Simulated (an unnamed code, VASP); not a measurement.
# Timings for RbBaPO4: PBE and r²SCAN

The system is a periodic cell of composition RbBaPO4. A run at the r²SCAN level (28 atoms, 3×4×2 k mesh) finished in 2.8 min in the unnamed code, on 1 thread of an Arm Neoverse V1.

Cell: 28 atoms, space group Pnma, edges of 7.950, 5.806 and 10.262 Å, angles of 90°, 16.92 Å³ per atom. Single points with forces, stress, populations and field gradients, computed with the unnamed code. Settings: a 3×4×2 k mesh; no spin polarisation. Each run used 1 thread of an Arm Neoverse V1.
- PBE (plane waves to 420 eV with PAW; also fields on a grid): 97 s; gap 5.02 eV, pressure −0.3 GPa, largest force 0.116 eV/Å
- r²SCAN (plane waves to 500 eV with PAW): 2.8 min; gap 5.70 eV, pressure −3.6 GPa, largest force 0.542 eV/Å

No ratio is drawn from the two times, since the runs differ in settings.

The cell is the same as above. Single point with forces, stress and field gradients, run with VASP 6.6.1. Settings: plane waves to 580 eV with PAW (Ba_sv, O, P, Rb_sv); a 3×4×2 k mesh; no spin polarisation. r²SCAN result: gap 5.67 eV, pressure −3.6 GPa, largest force 0.655 eV/Å.

The forces show that the atoms are well away from equilibrium.

The r²SCAN (unnamed code) run was launched with `dft run input.yaml --threads 1 --pin off --max-ram 2560MiB --backend cpu --events-out ev --progress --plain --runs-dir out`.

Each time is the wall time of a single run on a shared host, where other jobs can slow it. The times of the unnamed code are those of a development build of December 2026. Gaps are read on the k mesh, which can miss the band edges. The results hold for the settings shown, and need not be converged.
